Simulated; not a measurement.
VBiO3: results and run times by method

The system is a crystal of composition VBiO3. A run at the r²SCAN level (5 atoms, 10×10×10 k mesh) finished in 15 s, on 1 thread of an Arm Neoverse V2. Every run below took under a minute.

Cell: 5 atoms, space group Pm-3m, edges of 3.940 Å, angles of 90°, 12.23 Å³ per atom. Single points with forces and stress, run with an electronic-structure code. Settings: a 10×10×10 k mesh; no spin polarisation. Each run used 1 thread of an Arm Neoverse V2.

Method  Basis        Gap (eV)  Pressure (GPa)  Wall time
PBE     PAW, 420 eV  none      −6.2            4.9 s
r²SCAN  PAW, 500 eV  none      −10.8           15 s

No ratio is drawn from the two times, since the runs differ in settings.

The r²SCAN run was launched with:
    dft run input.yaml --threads 1 --pin off --max-ram 2560MiB --backend cpu --events-out ev --progress --plain --runs-dir out

Times are wall-clock times, each measured once on a shared host, where other jobs can slow it. The program was a development build of December 2026, and later builds may differ in speed. Results belong to these settings; their convergence is not shown here.
